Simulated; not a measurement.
# The cost of calculations on Ga16CAs16H4O

The system is a slab of composition Ga16CAs16H4O. A run at the HSE06-D3(BJ) level (38 atoms, 2×2×1 k mesh) needed 29 s, on one NVIDIA H100 GPU and 4 threads of an AMD EPYC 7R13 (Zen 3). Every run below took under a minute.

Cell: 38 atoms, edges of 7.995, 11.306 and 21.496 Å, angles of 90°. Single points, run with an electronic-structure code. Settings: a 2×2×1 k mesh; no spin polarisation. Each one ran with one NVIDIA H100 GPU and 4 threads of an AMD EPYC 7R13 (Zen 3).
- PBE-D3(BJ) (plane waves to 420 eV with PAW; also forces): 3.6 s; gap 0.57 eV, largest force 1.361 eV/Å
- r²SCAN+rVV10 (plane waves to 500 eV with PAW; also forces): 10 s; gap 0.74 eV, largest force 1.684 eV/Å
- HSE06-D3(BJ) (plane waves to 420 eV with PAW): 29 s; gap 1.16 eV

No ratio to PBE-D3(BJ) is drawn for r²SCAN+rVV10 or HSE06-D3(BJ), since the runs differ in settings. From PBE-D3(BJ) to HSE06-D3(BJ) the gap goes from 0.57 to 1.16 eV. The forces show that the atoms are well away from equilibrium.

Each time is the wall time of a single run on a shared host, where other jobs can slow it. Other jobs may have used the GPU too. The program was a development build of December 2026, and later builds may differ in speed. Gaps lie between the cell's highest filled and lowest empty level on the k mesh. The results hold for the settings shown, and need not be converged.
